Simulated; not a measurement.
The cost of calculations on Na5Li

Na5Li has 6 atoms, and is taken here with a charge of +1 and with spin multiplicity 2. A run at the CCSD(T)/def2-SVP level (84 basis functions) took 27 s, on 4 threads of an Arm Neoverse V1, building on an earlier run. Every run below took under a minute.

Neighbour distances: Na–Na 3.58 to 3.65 Å, Na–Li 2.94 to 3.30 Å. Single points, computed with an electronic-structure code. Settings: unrestricted; no search from other starts. Hardware for each run: 4 threads of an Arm Neoverse V1.

Method   Basis                      Energy (hartree)  Correlation energy (hartree)  Wall time  Notes
LDA      def2-TZVP (174 functions)  −814.48386        –                             2.1 s      started from an earlier run
PBE      def2-TZVP (174 functions)  −818.25290        –                             5.0 s      started from an earlier run; also forces
r²SCAN   def2-TZVP (174 functions)  −818.68462        –                             49 s       started from an earlier run
HF       STO-3G (50 functions)      −806.45813        –                             0.25 s
BHLYP    def2-TZVP (174 functions)  −818.79332        –                             10 s       started from an earlier run
PBE0     def2-TZVP (174 functions)  −818.32761        –                             11 s       started from an earlier run
ωB97M-V  def2-TZVP (174 functions)  −818.74199        –                             23 s       started from an earlier run
MP2      def2-TZVP (174 functions)  −817.49688        −0.89428                      7.5 s      5 frozen orbitals; started from an earlier run
CCSD(T)  def2-SVP (84 functions)    −816.38142        −0.07843                      27 s       5 frozen orbitals; started from an earlier run

No ratio to PBE/def2-TZVP is drawn for the higher levels, since the runs differ in settings. ⟨S²⟩ of the unrestricted determinant reaches 1.40, against 0.75 for a pure spin state. The T1 diagnostic reaches 0.045, so coupled cluster is less dependable here than usual.

The CCSD(T)/def2-SVP run was launched with:
    dft run in.yaml --threads 4 --pin off --events-out ev --progress --plain --max-ram 4787MiB

Times are wall-clock times, each measured once on a host shared with other jobs, which makes it rough. The times of the program are those of a development build of December 2026. Results belong to these settings; their convergence is not shown here.
